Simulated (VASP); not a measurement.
The cost of calculations on IrCu3N

The system is a crystal of composition IrCu3N. A run at the HSE06 level (5 atoms, 3×3×3 k mesh) needed 22 min in VASP, with 1 MPI rank on an Intel Xeon.

Cell: 5 atoms, space group Pm-3m, edges of 3.865 Å, angles of 90°, 11.54 Å³ per atom. Single point with populations and fields on a grid, run with VASP 6.6.1. Settings: plane waves to 520 eV with PAW (Cu, Ir, N); a 3×3×3 k mesh; spin-polarised. HSE06 took 22 min with 1 MPI rank on an Intel Xeon. Result: no gap, pressure −4.6 GPa.

The time of HSE06 includes a first step with PBE, which took 19 s.

Another cell: 5 atoms, space group Pm-3m, edges of 3.836 Å, angles of 90°, 11.29 Å³ per atom. Single point with populations, computed with VASP 6.6.1. Settings: plane waves to 600 eV with PAW (Cu, Ir, N); a 6×6×6 k mesh; noncollinear spin. PBEsol+U (U = 5.51 eV on Cu, 1.73 eV on Ir) took 6.1 min with 4 MPI ranks on an Intel Xeon Platinum 8559C (Emerald Rapids). Result: no gap, pressure −8.5 GPa.

Each step of the HSE06 run was launched with:
    mpirun -np 1 vasp_std > vasp.out

Times are wall-clock times, each measured once on a host shared with other jobs, which makes it rough. The 3×3×3 mesh is coarse, and a denser one would cost more. The results hold for the settings shown, and need not be converged.
